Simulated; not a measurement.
# Timings for La8InAl7O24: PBE, HSE06 and more

The system is a supercell of composition La8InAl7O24. A run at the HSE06 level (40 atoms, 1×1×1 shifted k mesh) needed 71 s, on 8 threads of an Arm Neoverse V1, building on an earlier run. Every run below took under five minutes.

Cell: 40 atoms, edges of 5.395, 10.789 and 10.789 Å, angles of 60.2°, 11.16 Å³ per atom. Single points with forces, run with an electronic-structure code. Settings: a 1×1×1 shifted k mesh; no spin polarisation. Each run used 8 threads of an Arm Neoverse V1.

| Method | Basis | Gap (eV) | Largest force (eV/Å) | Wall time | Notes |
| --- | --- | --- | --- | --- | --- |
| PBE | PAW (an earlier set), 550 eV | 4.38 | 0.021 | 6.2 s |  |
| r²SCAN | PAW (an earlier set), 500 eV | 4.92 | 0.152 | 6.8 s |  |
| HSE06 | PAW (an earlier set), 420 eV | 6.04 | 0.161 | 71 s | started from an earlier run; also populations and analysis of states |

No ratio to PBE is drawn for r²SCAN or HSE06, since the runs differ in settings.

The HSE06 run was launched with `dft run input.yaml --threads 8 --pin off --max-ram 18841MiB --backend cpu --events-out ev --progress --plain --runs-dir out`.

Each time is the wall time of a single run on a shared host, where other jobs can slow it. The times of the program are those of a development build of December 2026. Gaps lie between the cell's highest filled and lowest empty level on the k mesh. The 1×1×1 mesh is coarse, and a denser one would cost more. Results belong to these settings; their convergence is not shown here.
